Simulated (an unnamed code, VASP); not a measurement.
# The cost of calculations on HgSBr

The system is a crystal of composition HgSBr. A run at the PBE0 level (6 atoms, 2×3×1 k mesh) needed 5.7 min in VASP, with 1 MPI rank on an Intel Xeon Platinum 8488C (Sapphire Rapids).

Starting cell: 6 atoms, space group P2_1/m, edges of 6.300, 4.834 and 8.160 Å, angles of 90°, 111.8° and 90°, 38.45 Å³ per atom. Relaxation of cell and atoms, run with the unnamed code. Settings: plane waves to 420 eV with PAW; a 6×8×6 k mesh; no spin polarisation; PBE-D3(BJ). Result: relaxed volume 33.51 Å³/atom, no gap.

Another cell: 6 atoms, space group P2_1/m, edges of 6.307, 4.323 and 8.828 Å, angles of 90°, 91.3° and 90°, 40.11 Å³ per atom. Single point with forces, stress and fields on a grid, run with VASP 6.6.1. Settings: plane waves to 400 eV with PAW (Br, Hg, S); a 2×3×1 k mesh; no spin polarisation. PBE0 took 5.7 min with 1 MPI rank on an Intel Xeon Platinum 8488C (Sapphire Rapids). Result: no gap, pressure −1.4 GPa, largest force 0.750 eV/Å.

The forces show that the atoms are well away from equilibrium. The time of PBE0 includes a first step with PBE, which took 17 s.

Each step of the PBE0 run was launched with `mpirun -np 1 vasp_std > vasp.out`.

Each time is the wall time of a single run on a shared host, where other jobs can slow it. The 2×3×1 mesh is coarse, and a denser one would cost more. Results belong to these settings; their convergence is not shown here.
